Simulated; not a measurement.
# How long does PBE0 take for C5H7FSi?

C5H7FSi (SMILES FC1=CC([SiH3])C=C1) has 14 atoms, and is taken here as neutral and with spin multiplicity 3, which need not be its ground state. A run at the PBE0/def2-SVPD level (203 basis functions) took 46 s, on 2 threads of an AMD EPYC (Zen 3).

Neighbour distances include: Si–C 1.92 Å, C–F 1.33 Å, C–C 1.36 to 1.50 Å, Si–H 1.49 Å. Single point, run with an electronic-structure code. Settings: def2-SVPD (203 functions); unrestricted. PBE0 took 46 s on 2 threads of an AMD EPYC (Zen 3). Result: energy −583.17575 hartree.

Another geometry was used too. Neighbour distances include: Si–C 1.93 Å, C–F 1.35 Å, C–C 1.35 to 1.48 Å, Si–H 1.46 Å. Single point, computed with an electronic-structure code. Settings: def2-SVP (137 functions); unrestricted; no search from other starts. r²SCAN-D4 took 16 s on 2 threads of an AMD EPYC (Zen 3). Result: energy −583.42140 hartree.

The PBE0/def2-SVPD run was launched with `dft run input.yaml --threads 2 --pin off --max-ram 5220MiB --events-out events.jsonl --progress --plain --runs-dir runs`.

Each time is the wall time of a single run on a shared host, where other jobs can slow it. The program was a development build of December 2026, and later builds may differ in speed. Unless noted, its times include a search for a lower state from other starts. Results belong to these settings; their convergence is not shown here.
